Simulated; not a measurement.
How long does CCSD(T) take for C3H8FGaO?

C3H8FGaO (SMILES C[O][Ga]([CH3])[CH2]F) has 14 atoms, and is taken here as neutral and with spin multiplicity 1. A run at the CCSD(T)/def2-SVP level (142 basis functions) needed 26 s, on 2 threads of an Intel Xeon 6975P-C (Granite Rapids). Every run below took under a minute.

Neighbour distances include: Ga–O 1.79 Å, Ga–C 1.95 to 1.99 Å, C–F 1.38 Å, C–O 1.39 Å. Single points, computed with an electronic-structure code. Each one ran with 2 threads of an Intel Xeon 6975P-C (Granite Rapids).

Method   Basis                       Energy (hartree)  Correlation energy (hartree)  Wall time  Notes
MP2      def2-TZVPP (315 functions)  −2217.17751       −1.24099                      11 s       14 frozen orbitals
CCSD(T)  def2-SVP (142 functions)    −2216.41778       −1.08046                      26 s       14 frozen orbitals

No ratio is drawn from the two times, since the runs differ in settings.

Another geometry was used too. Neighbour distances include: Ga–O 1.73 Å, Ga–C 2.03 to 2.07 Å, C–F 1.41 Å, C–O 1.41 Å. Single point, run with an electronic-structure code. Settings: def2-SVP (142 functions); no search from other starts. r²SCAN-D4 took 2.4 s on 2 threads of an Intel Xeon 6975P-C (Granite Rapids). Result: energy −2218.40776 hartree, HOMO–LUMO gap 4.88 eV.

The CCSD(T)/def2-SVP run was launched with:
    dft run input.yaml --threads 2 --pin off --max-ram 5220MiB --events-out events.jsonl --progress --plain --runs-dir runs

Times are wall-clock times, each measured once on a shared host, where other jobs can slow it. The program was a development build of December 2026, and later builds may differ in speed. Unless noted, its times include a search for a lower state from other starts. The results hold for the settings shown, and need not be converged.
